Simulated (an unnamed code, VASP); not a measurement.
# Timings for AlB3Sb4: PBE, HSE06 and more

The system is a crystal of composition AlB3Sb4. A run at the HSE06 level (8 atoms, 4×4×4 k mesh) finished in 98 s in the unnamed code, on 4 threads of an Arm Neoverse V1.

Cell: 8 atoms, space group P-43m, edges of 5.508 Å, angles of 90°, 20.89 Å³ per atom. Single points with forces, stress and bands on a path, computed with the unnamed code. Settings: no spin polarisation. Each run used 4 threads of an Arm Neoverse V1.

| Method | Basis | k mesh | Gap (eV) | Pressure (GPa) | Largest force (eV/Å) | Wall time |
| --- | --- | --- | --- | --- | --- | --- |
| PBE | PAW, 420 eV | 6×6×6 | none | 1.2 | 0.109 | 11 s |
| r²SCAN | PAW, 500 eV | 6×6×6 | 0.06 | 0.0 | 0.018 | 10 s |
| HSE06 | PAW, 420 eV | 4×4×4 | 0.44 | −1.1 | 0.057 | 98 s |

No ratio to PBE is drawn for r²SCAN or HSE06, since the runs differ in settings.

Starting cell: 8 atoms, space group P-43m, edges of 5.534 Å, angles of 90°, 21.18 Å³ per atom. Relaxation of cell and atoms, computed with VASP 6.6.1. Settings: plane waves to 550 eV with PAW (Al, B, Sb); a 4×4×4 k mesh; no spin polarisation; r²SCAN. Result: relaxed volume 20.98 Å³/atom, gap 0.06 eV.

r²SCAN includes a first relaxation with PBE.

The HSE06 run was launched with `dft run input.yaml --threads 4 --pin off --max-ram 6451MiB --backend cpu --events-out ev --progress --plain --runs-dir out`.

Times are wall-clock times, each measured once on a host shared with other jobs, which makes it rough. The unnamed code was a development build of December 2026, and later builds may differ in speed. Gaps are read on the k mesh, which can miss the band edges. Results belong to these settings; their convergence is not shown here.
